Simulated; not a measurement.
# The cost of calculations on Cs2F

Cs2F has 3 atoms, and is taken here with a charge of +1 and with spin multiplicity 3, which need not be its ground state. A run at the PBE0-D4/def2-TZVP level (89 basis functions) needed 10 s, on 4 threads of an AMD EPYC 7571.

Neighbour distances: Cs–Cs 4.63 Å, Cs–F 2.56 Å. Single points, computed with an electronic-structure code. Settings: def2-TZVP (89 functions); unrestricted; no search from other starts; core potential. Hardware for each run: 4 threads of an AMD EPYC 7571.

| Method | Energy (hartree) | Wall time | Notes |
| --- | --- | --- | --- |
| PBE-D4 | −139.82399 | 4.4 s | started from an earlier run |
| r²SCAN-D4 | −139.88292 | 19 s | started from an earlier run |
| PBE0-D4 | −139.80784 | 10 s |  |

No ratio to PBE-D4 is drawn for r²SCAN-D4 or PBE0-D4, because of different settings or a start from an earlier run.

The PBE0-D4 run was launched with `dft run in.yaml --threads 4 --pin off --events-out ev --progress --plain --max-ram 3916MiB`.

Times are wall-clock times, each measured once on a host shared with other jobs, which makes it rough. The program was a development build of December 2026, and later builds may differ in speed. Results belong to these settings; their convergence is not shown here.
